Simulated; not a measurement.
# Timings for WNH3O3: PBE, PBE0 and more

WNH3O3 has 8 atoms, and is taken here with a charge of +1 and with spin multiplicity 2. A run at the PBE0-D4/def2-TZVP level (182 basis functions) needed 8.0 s, on 4 threads of an Arm Neoverse V2, building on an earlier run. Every run below took under a minute.

Neighbour distances: W–O 1.90 Å, W–N 1.68 Å, O–H 0.97 Å. Single points, computed with an electronic-structure code. Settings: def2-TZVP (182 functions); unrestricted; no search from other starts; core potential; started from an earlier run. Each run used 4 threads of an Arm Neoverse V2.

| Method | Energy (hartree) | Wall time |
| --- | --- | --- |
| PBE-D4 | −349.00178 | 3.2 s |
| r²SCAN-D4 | −349.14371 | 14 s |
| PBE0-D4 | −348.91284 | 8.0 s |

No ratio to PBE-D4 is drawn for r²SCAN-D4 or PBE0-D4, because of a start from an earlier run.

The PBE0-D4 run was launched with `dft run in.yaml --threads 4 --pin off --events-out ev --progress --plain --max-ram 3916MiB`.

Each time is the wall time of a single run on a shared host, where other jobs can slow it. The program was a development build of December 2026, and later builds may differ in speed. The results hold for the settings shown, and need not be converged.
